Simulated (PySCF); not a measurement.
# C3H3P3: results and run times by method

C3H3P3 (SMILES c1pcpcp1) has 9 atoms, and is taken here as neutral and with spin multiplicity 1. An NMR calculation at the PBE0/pcSseg-1 level (138 basis functions) finished in 8.0 s in PySCF, on 1 thread of an Arm Neoverse V2. Every run below took under a minute.

Neighbour distances: C–P 1.73 Å, C–H 1.10 Å. NMR calculations, run with PySCF 2.14.0 (with in-house routines). Settings: density fitting. Each run used 1 thread of an Arm Neoverse V2.
- KT3 (pcSseg-2, 279 functions): 36 s; mean C shielding 6.4 ppm, mean H shielding 20.87 ppm, HOMO–LUMO gap 3.13 eV
- PBE0 (pcSseg-1, 138 functions; continuum solvent, water): 8.0 s; mean C shielding −2.1 ppm, mean H shielding 20.32 ppm, HOMO–LUMO gap 5.00 eV

No ratio is drawn from the two times, since the runs differ in settings.

Times are wall-clock times, each measured once on a shared host, where other jobs can slow it. Results belong to these settings; their convergence is not shown here.
